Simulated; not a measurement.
# The cost of calculations on SiSeClF

SiSeClF (SMILES F[Se]#[Si]Cl) has 4 atoms, and is taken here as neutral and with spin multiplicity 1. A run at the r²SCAN-D4/def2-SVP level (82 basis functions) needed 0.66 s, on 2 threads of an Intel Xeon 6975P-C (Granite Rapids). Every run below took under ten seconds.

Neighbour distances: Si–Se 2.31 Å, Se–F 1.85 Å, Si–Cl 2.05 Å. Single points, run with an electronic-structure code. Hardware for each run: 2 threads of an Intel Xeon 6975P-C (Granite Rapids).

| Method | Basis | Energy (hartree) | HOMO–LUMO gap (eV) | Wall time | Notes |
| --- | --- | --- | --- | --- | --- |
| r²SCAN-D4 | def2-SVP (82 functions) | −3250.39391 | 2.98 | 0.66 s | no search from other starts |
| HF | STO-3G (41 functions) | −3211.78969 | – | 0.14 s |  |

No cost ratio is given, since the runs differ in settings.

The r²SCAN-D4/def2-SVP run was launched with `dft run input.yaml --threads 2 --pin off --max-ram 4350MiB --events-out events.jsonl --progress --plain --runs-dir runs`.

Times are wall-clock times, each measured once on a shared host, where other jobs can slow it. The program was a development build of December 2026, and later builds may differ in speed. Unless noted, its times include a search for a lower state from other starts. The results hold for the settings shown, and need not be converged.
